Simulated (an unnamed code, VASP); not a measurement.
# Ti3Al12: results and run times by method

The system is a slab of composition Ti3Al12. A relaxation of the atoms at the r²SCAN level (15 atoms, 10×8×1 k mesh) needed 27 min in the unnamed code, on 2 threads of an AMD EPYC (Zen 3).

Starting cell: 15 atoms, edges of 3.824, 5.064 and 27.221 Å, angles of 90°, 90° and 112.2°. Relaxation of the atoms, run with the unnamed code. Further output: fields on a grid. Settings: plane waves to 500 eV with PAW; a 10×8×1 k mesh; no spin polarisation. r²SCAN took 27 min on 2 threads of an AMD EPYC (Zen 3). Result: no gap.

Another structure of this composition: 15 atoms, edges of 3.822, 5.062 and 32.216 Å, angles of 90°, 90° and 112.2°. Single point with forces and stress, computed with VASP 6.6.1. Settings: plane waves to 520 eV with PAW (Al, Ti_sv); a 7×6×1 k mesh; no spin polarisation; symmetry off; PBE. Result: no gap, largest force 0.782 eV/Å.

The forces show that the atoms are well away from equilibrium.

The r²SCAN run was launched with `dft run input.yaml --threads 2 --pin off --max-ram 5120MiB --backend cpu --events-out ev --progress --plain --runs-dir out`.

Times are wall-clock times, each measured once on a host shared with other jobs, which makes it rough. The times of the unnamed code are those of a development build of December 2026. The results hold for the settings shown, and need not be converged.
